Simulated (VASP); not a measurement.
# Li5W3S12 at 2 levels of theory: results, times and hardware

The system is a supercell of composition Li5W3S12. A run at the r²SCAN level (20 atoms, 4×4×2 shifted k mesh) took 81 min in VASP, with 1 MPI rank on an Intel Xeon (Emerald Rapids).

Cell: 20 atoms, edges of 8.069, 8.069 and 10.038 Å, angles of 85.6°, 85.6° and 63.1°, 29.02 Å³ per atom. Single points with forces and stress, computed with VASP 6.6.1. Settings: no spin polarisation.

| Method | Basis | k mesh | Gap (eV) | Pressure (GPa) | Largest force (eV/Å) | Wall time | Hardware |
| --- | --- | --- | --- | --- | --- | --- | --- |
| PBEsol | PAW (Li_sv, S, W_sv), 650 eV | 4×4×2 | none | −0.2 | 0.020 | 31 min | 1 MPI rank, AMD EPYC (Zen 5) |
| r²SCAN | PAW (Li_sv, S, W_sv), 720 eV | 4×4×2 shifted | none | 0.1 | 0.210 | 81 min | 1 MPI rank, Intel Xeon (Emerald Rapids) |

No cost ratio is given, since the runs differ in hardware and settings. The time of r²SCAN includes a first step with PBE, which took 27 min.

Each step of the r²SCAN run was launched with `mpirun -np 1 vasp_std > vasp.out`.

Times are wall-clock times, each measured once on a host shared with other jobs, which makes it rough. The results hold for the settings shown, and need not be converged.
